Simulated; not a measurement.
# The cost of calculations on GeS

The system is a crystal of composition GeS. A run at the G₀W₀@PBE level (4 atoms, 6×6×4 k mesh) needed 15 min, on 2 threads of an Arm Neoverse V1.

Cell: 4 atoms, space group P6_3mc, edges of 4.593, 4.593 and 5.556 Å, angles of 90°, 90° and 120°, 25.37 Å³ per atom. Single points, run with an electronic-structure code. Settings: no spin polarisation.

| Method | Basis | k mesh | Gap (eV) | Pressure (GPa) | Largest force (eV/Å) | Wall time | Hardware | Notes |
| --- | --- | --- | --- | --- | --- | --- | --- | --- |
| PBE | PAW, 420 eV | 6×6×6 | 1.02 | 1.1 | 0.184 | 8.5 s | 2 threads, Arm Neoverse V1 | also forces, stress and bands on a path |
| r²SCAN | PAW, 500 eV | 6×6×4 | 1.04 | 0.0 | 0.000 | 5.6 s | 2 threads, Arm Neoverse V2 | also forces and stress |
| HSE06 | PAW, 420 eV | 6×6×4 | 1.44 | 0.2 | 0.036 | 3.3 min | 2 threads, Arm Neoverse V1 | also forces, stress and bands on a path |
| PBE0 | PAW, 420 eV | 6×6×4 | 2.08 | 0.2 | 0.012 | 3.4 min | 2 threads, Arm Neoverse V1 | also forces, stress and bands on a path |
| G₀W₀@PBE | PAW, 420 eV | 6×6×4 | 1.25 | – | – | 15 min | 2 threads, Arm Neoverse V1 | 302 empty bands; screening to 120 eV; contour deformation |

No ratio to PBE is drawn for the higher levels, since the runs differ in hardware or settings. The 1.25 eV of G₀W₀@PBE is a quasiparticle gap; its starting point has 1.02 eV.

Starting cell: 4 atoms, space group P6_3mc, edges of 4.613, 4.613 and 5.600 Å, angles of 90°, 90° and 120°, 25.80 Å³ per atom. Relaxations of cell and atoms, run with an electronic-structure code. Settings: a 6×6×4 k mesh; no spin polarisation. Hardware for each run: 2 threads of an Arm Neoverse V1.

| Method | Basis | Relaxed volume (Å³/atom) | Gap (eV) | Wall time |
| --- | --- | --- | --- | --- |
| PBEsol | PAW, 420 eV | 24.16 | 0.63 | 14 s |
| r²SCAN | PAW, 500 eV | 25.37 | 1.04 | 41 s |

No ratio is drawn from the two times, since the runs differ in settings.

The G₀W₀@PBE run was launched with `dft run input.yaml --threads 2 --pin off --max-ram 2211MiB --backend cpu --events-out ev --progress --plain --runs-dir out`.

Each time is the wall time of a single run on a host shared with other jobs, which makes it rough. The times of the program are those of a development build of December 2026. Gaps are read on the k mesh, which can miss the band edges. The results hold for the settings shown, and need not be converged.
